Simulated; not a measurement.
# How long does CCSD(T) take for NaGeNH4O?

NaGeNH4O (SMILES [NH2][Na].[O]=[GeH2]) has 8 atoms, and is taken here as neutral and with spin multiplicity 1. A run at the CCSD(T)/pcseg-1 level (85 basis functions) finished in 34 s, on 1 thread of an Intel Xeon at 2.5 GHz (Skylake/Cascade Lake). Every run below took under a minute.

Neighbour distances: Ge–O 1.57 Å, Na–N 2.08 Å, Ge–H 1.52 to 1.53 Å, N–H 1.01 Å. No bond of normal length joins GeH2O and NaNH2, which come within 1.87 Å. Single points, run with an electronic-structure code. Settings: pcseg-1 (85 functions). Each one ran with 1 thread of an Intel Xeon at 2.5 GHz (Skylake/Cascade Lake).

| Method | Energy (hartree) | Correlation energy (hartree) | Wall time | Notes |
| --- | --- | --- | --- | --- |
| PBE-D3(BJ) | −2370.76951 | – | 6.9 s |  |
| B97M-V | −2370.83375 | – | 25 s |  |
| r²SCAN-D3(BJ) | −2371.21212 | – | 14 s |  |
| HF | −2368.42716 | – | 5.1 s |  |
| B3LYP-D3(BJ) | −2371.40740 | – | 9.7 s |  |
| ωB97M-V | −2371.12567 | – | 36 s |  |
| ωB97X-V | −2371.04937 | – | 26 s |  |
| B2PLYP | −2370.65407 | – | 20 s | 12 frozen orbitals |
| MP2 | −2368.92678 | −0.49962 | 9.0 s | 12 frozen orbitals |
| RPA@PBE | −2369.16636 | −0.79109 | 20 s | 12 frozen orbitals |
| CCSD(T) | −2368.96018 | −0.53303 | 34 s | 12 frozen orbitals |

No ratio to PBE-D3(BJ) is drawn for the higher levels, because of different settings or searches for a lower state. MP2 gives 94 % of the correlation energy of CCSD(T). A busy host probably lengthened several of these runs.

The CCSD(T) run was launched with `dft run input.yaml --threads 1 --pin off --max-ram 2610MiB --events-out events.jsonl --progress --plain --runs-dir runs`.

Times are wall-clock times, each measured once on a host shared with other jobs, which makes it rough. The times of the program are those of a development build of December 2026. Unless noted, its times include a search for a lower state from other starts. The results hold for the settings shown, and need not be converged.
